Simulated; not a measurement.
How long does CCSD(T) take for GeSiH5S?

GeSiH5S (SMILES [S-][SiH2][GeH3]) has 8 atoms, and is taken here with a charge of −1 and with spin multiplicity 1. A run at the CCSD(T)/def2-SVPD level (129 basis functions) took 28 s, on 2 threads of an Intel Xeon at 2.5 GHz (Skylake/Cascade Lake). Every run below took under a minute.

Neighbour distances: Ge–Si 2.41 Å, Si–S 2.05 Å, Ge–H 1.55 to 1.56 Å, Si–H 1.52 Å. Single points, run with an electronic-structure code. Each one ran with 2 threads of an Intel Xeon at 2.5 GHz (Skylake/Cascade Lake).

Method   Basis                        Energy (hartree)  Correlation energy (hartree)  HOMO–LUMO gap (eV)  Wall time  Notes
PBE0     def2-TZVPD (188 functions)   −2767.28123       –                             5.07                13 s       also forces
MP2      def2-TZVPPD (238 functions)  −2765.41914       −0.58322                      –                   14 s       19 frozen orbitals
CCSD(T)  def2-SVPD (129 functions)    −2764.89762       −0.55780                      –                   28 s       19 frozen orbitals

No ratio to PBE0/def2-TZVPD is drawn for MP2/def2-TZVPPD or CCSD(T)/def2-SVPD, since the runs differ in settings.

Another geometry was used too. Neighbour distances: Ge–Si 2.36 Å, Si–S 2.02 Å, Ge–H 1.53 to 1.54 Å, Si–H 1.48 Å. Single point, run with an electronic-structure code. Settings: def2-SVPD (129 functions); no search from other starts. r²SCAN-D4 took 3.6 s on 2 threads of an Intel Xeon at 2.5 GHz (Skylake/Cascade Lake). Result: energy −2767.25337 hartree.

The CCSD(T)/def2-SVPD run was launched with:
    dft run input.yaml --threads 2 --pin off --max-ram 4350MiB --events-out events.jsonl --progress --plain --runs-dir runs

Times are wall-clock times, each measured once on a shared host, where other jobs can slow it. The program was a development build of December 2026, and later builds may differ in speed. Unless noted, its times include a search for a lower state from other starts. The results hold for the settings shown, and need not be converged.
